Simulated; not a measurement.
# ZnSiO2: results and run times by method

ZnSiO2 has 4 atoms, and is taken here as neutral and with spin multiplicity 1. A run at the CCSD(T)/def2-TZVP level (147 basis functions) finished in 2.4 min, on 1 thread of an Intel Xeon at 2.5 GHz (Skylake/Cascade Lake). Every run below took under five minutes.

Neighbour distances: Zn–Si 2.62 Å, Si–O 1.53 Å. Single points, run with an electronic-structure code. Each run used 1 thread of an Intel Xeon at 2.5 GHz (Skylake/Cascade Lake).
- PBE0 (def2-TZVPD, 174 functions; also forces): 18 s; energy −2218.90448 hartree, HOMO–LUMO gap 4.28 eV, dipole 4.82 D
- CCSD(T) (def2-TZVP, 147 functions; 12 frozen orbitals): 2.4 min; energy −2217.74190 hartree, correlation energy −1.20995 hartree

No ratio is drawn from the two times, since the runs differ in settings.

Another geometry was used too. Neighbour distances: Zn–Si 2.51 Å, Si–O 1.50 Å. Single point, run with an electronic-structure code. Settings: def2-SVP (77 functions); no search from other starts. r²SCAN-D4 took 4.9 s on 1 thread of an Intel Xeon at 2.5 GHz (Skylake/Cascade Lake). Result: energy −2218.75411 hartree, HOMO–LUMO gap 3.10 eV.

The CCSD(T)/def2-TZVP run was launched with `dft run input.yaml --threads 1 --pin off --max-ram 2610MiB --events-out events.jsonl --progress --plain --runs-dir runs`.

Each time is the wall time of a single run on a host shared with other jobs, which makes it rough. The times of the program are those of a development build of December 2026. Unless noted, its times include a search for a lower state from other starts. Results belong to these settings; their convergence is not shown here.
